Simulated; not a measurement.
C2H6AlCl at 12 levels of theory: results, times and hardware

C2H6AlCl has 10 atoms, and is taken here as neutral and with spin multiplicity 1. A run at the CCSD(T)/def2-TZVPP level (230 basis functions) needed 1.8 min, on 4 threads of an Arm Neoverse N1. Every run below took under five minutes.

Neighbour distances: Al–Cl 2.09 Å, Al–C 1.79 Å, C–H 1.09 to 1.10 Å. No bond of normal length joins CH2AlCl and CH4, which come within 2.24 Å. The geometry need not be a minimum. Single points, run with an electronic-structure code. Each one ran with 4 threads of an Arm Neoverse N1.

Method     Basis                       Energy (hartree)  Correlation energy (hartree)  HOMO–LUMO gap (eV)  Wall time  Notes
BLYP-D4    def2-TZVPP (230 functions)  −782.45975        –                             –                   2.8 s
PBE-D4     def2-TZVPP (230 functions)  −782.05557        –                             –                   2.8 s
B97M-V     def2-TZVPP (230 functions)  −782.31653        –                             –                   13 s
r²SCAN-D4  def2-TZVPP (230 functions)  −782.38387        –                             –                   6.0 s
HF         STO-3G (34 functions)       −771.81972        –                             –                   0.15 s
B3LYP-D4   def2-TZVPP (230 functions)  −782.54760        –                             –                   3.6 s
PBE0-D4    def2-TZVPP (230 functions)  −782.12581        –                             3.90                3.9 s
ωB97M-V    def2-TZVPP (230 functions)  −782.39583        –                             –                   12 s
PBE-QIDH   def2-TZVPP (230 functions)  −781.93607        –                             –                   7.5 s      12 frozen orbitals
MP2        def2-QZVPP (434 functions)  −781.37970        −0.68501                      –                   27 s       12 frozen orbitals
RPA@PBE    def2-TZVPP (230 functions)  −781.71772        −1.09260                      –                   7.5 s      12 frozen orbitals
CCSD(T)    def2-TZVPP (230 functions)  −781.38634        −0.71539                      –                   1.8 min    12 frozen orbitals

At the same numerical settings on the same kind of machine, PBE-QIDH/def2-TZVPP took about 2.7 times as long as PBE-D4/def2-TZVPP, RPA@PBE/def2-TZVPP about 2.7 times and CCSD(T)/def2-TZVPP about 38 times. No ratio to PBE-D4/def2-TZVPP is drawn for MP2/def2-QZVPP, since the runs differ in settings.

The CCSD(T)/def2-TZVPP run was launched with:
    dft run in.yaml --threads 4 --pin off --events-out ev --progress --plain --max-ram 9574MiB

Times are wall-clock times, each measured once on a shared host, where other jobs can slow it. The times of the program are those of a development build of December 2026. Unless noted, its times include a search for a lower state from other starts. Results belong to these settings; their convergence is not shown here.
